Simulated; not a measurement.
# How long does r²SCAN take for C4H5Cl3O?

C4H5Cl3O (SMILES COC=CC(Cl)(Cl)Cl) has 13 atoms, and is taken here as neutral and with spin multiplicity 1. A run at the r²SCAN-D4/def2-SVP level (149 basis functions) needed 2.3 s, on 4 threads of an Arm Neoverse V1. Every run below took under ten seconds.

Neighbour distances: C–Cl 1.77 to 1.80 Å, C–O 1.33 to 1.41 Å, C–C 1.33 to 1.48 Å, C–H 1.08 to 1.09 Å. Single points, computed with an electronic-structure code. Each run used 4 threads of an Arm Neoverse V1.

| Method | Basis | Energy (hartree) | Wall time | Notes |
| --- | --- | --- | --- | --- |
| r²SCAN-D4 | def2-SVP (149 functions) | −1610.39408 | 2.3 s | no search from other starts |
| HF | STO-3G (57 functions) | −1590.05243 | 0.28 s |  |

No cost ratio is given, since the runs differ in settings.

The r²SCAN-D4/def2-SVP run was launched with `dft run input.yaml --threads 4 --pin off --max-ram 7830MiB --events-out events.jsonl --progress --plain --runs-dir runs`.

Each time is the wall time of a single run on a shared host, where other jobs can slow it. The times of the program are those of a development build of December 2026. Unless noted, its times include a search for a lower state from other starts. The results hold for the settings shown, and need not be converged.
